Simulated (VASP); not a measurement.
**TiB2: elastic constants with PBEsol**

TiB2:

```xyz
3
Lattice="3.0292 0.0000 0.0000 -1.5146 2.6234 0.0000 0.0000 0.0000 3.2284" Properties=species:S:1:pos:R:3 pbc="T T T"
Ti    0.0000    0.0000    0.0000
B     1.5146    0.8745    1.6142
B     0.0000    1.7489    1.6142
```

```yaml
Program: VASP 6.6.1
Task: elastic constants
Functional: PBEsol
Potentials_or_basis: VASP PAW PBE potentials, release 64 (Ti_sv, B)
Cutoff: 600 eV
k_mesh: 8 × 8 × 8
Occupations: fermi-dirac, width 0.05 eV
Spin: no spin polarisation
Dipole_correction: no
Ions_in_elastic_constants: relaxed
Further_INCAR_settings: ALGO = Normal; EDIFF = 1e-08; IBRION = 6; POTIM = 0.015; NSW = 1; ISIF = 3
```

- Voigt bulk modulus: 248 GPa
- Highest phonon frequency at Γ, LO-TO splitting left out: 888 cm⁻¹

Phonon frequencies in cm⁻¹ (negative: imaginary):
| q point | frequencies |
| --- | --- |
| (0.000, 0.000, 0.000) | 0 0 0 501 510 510 549 888 888 |

Elastic tensor in Voigt notation (GPa, in the Cartesian axes of the cell as first typed):
```
646  64  92   0   0   0
 64 646  92   0   0   0
 92  92 442   0   0   0
  0   0   0 259   0   0
  0   0   0   0 259   0
  0   0   0   0   0 291
```

Clamped-ion elastic tensor (GPa):
```
652  58  92   0   0   0
 58 652  92   0   0   0
 92  92 442   0   0   0
  0   0   0 259   0   0
  0   0   0   0 259   0
  0   0   0   0   0 297
```

It took 5.2 min on 1 thread of Intel(R) Xeon(R) Platinum 8488C (Sapphire Rapids), on a shared host, peak memory 0.26 GiB.

On the elastic constants: the pressures along x, y and z are −3.6, −3.6 and −7.3 GPa, from the first "in kB" line of OUTCAR. VASP's IBRION = 6 tables leave the pressure out of the nine constants of the upper-left block (C11, C12, …, C33). This is a convention, and it matters only for a stressed cell: the moduli and the test of stability need the slopes of stress against strain, which include it. So each of those nine had the mean of the pressures along its two axes added, and the others, such as C44, are unchanged. For a stress that isn't hydrostatic this is approximate, and the constants may still be off by about 3.6 GPa. That makes C11 646 GPa in place of 650, and the Voigt bulk modulus 248 GPa in place of 253.

Caveat: the cell is under stress, which shifts elastic constants; the PAW data sets were made with another functional, which shifts forces and pressure a little.
